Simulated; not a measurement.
The cost of calculations on C2H7AlSn

C2H7AlSn (SMILES [CH3][Al]1[CH2][SnH2]1) has 11 atoms, and is taken here as neutral and with spin multiplicity 1. A run at the CCSD(T)/def2-TZVPP level (252 basis functions) needed 38 s, on 4 threads of an Intel Xeon 6975P-C (Granite Rapids). Every run below took under a minute.

Neighbour distances include: Al–Sn 2.55 Å, Sn–C 2.27 Å, Al–C 1.92 to 1.94 Å, Sn–H 1.71 Å. Single points, run with an electronic-structure code. Settings: core potential. Hardware for each run: 4 threads of an Intel Xeon 6975P-C (Granite Rapids).

Method      Basis                       Energy (hartree)  Correlation energy (hartree)  HOMO–LUMO gap (eV)  Dipole (D)  Wall time  Notes
LDA         def2-TZVPP (252 functions)  −534.98163        –                             2.52                –           0.80 s
BLYP-D4     def2-TZVPP (252 functions)  −537.05736        –                             2.58                –           1.2 s
B97M-V      def2-TZVPP (252 functions)  −537.09306        –                             2.89                –           4.2 s
r²SCAN-D4   def2-TZVPP (252 functions)  −537.14956        –                             2.99                2.55        2.5 s      also forces
HSE06-D4    def2-TZVPP (252 functions)  −536.92798        –                             3.46                –           1.9 s
PBE0-D4     def2-TZVPP (252 functions)  −536.94135        –                             4.21                –           1.7 s
r²SCAN0-D4  def2-TZVPP (252 functions)  −537.10951        –                             4.44                –           2.5 s
PBE-QIDH    def2-TZVPP (252 functions)  −536.63656        –                             –                   –           3.2 s      11 frozen orbitals
MP2         def2-QZVPP (476 functions)  −536.07288        −1.00253                      –                   –           12 s       11 frozen orbitals
RPA@PBE     def2-TZVPP (252 functions)  −536.23673        −1.23155                      –                   –           3.8 s      11 frozen orbitals
CCSD(T)     def2-TZVPP (252 functions)  −535.88427        −0.82595                      –                   –           38 s       11 frozen orbitals

At the same numerical settings on the same kind of machine, PBE-QIDH/def2-TZVPP took about 2.6 times as long as BLYP-D4/def2-TZVPP, RPA@PBE/def2-TZVPP about 3.0 times and CCSD(T)/def2-TZVPP about 30 times. No ratio to BLYP-D4/def2-TZVPP is drawn for r²SCAN-D4/def2-TZVPP or MP2/def2-QZVPP, since the runs differ in settings.

The CCSD(T)/def2-TZVPP run was launched with:
    dft run in.yaml --threads 4 --pin off --events-out ev --progress --plain --max-ram 10444MiB

Each time is the wall time of a single run on a host shared with other jobs, which makes it rough. The program was a development build of December 2026, and later builds may differ in speed. Unless noted, its times include a search for a lower state from other starts. The results hold for the settings shown, and need not be converged.
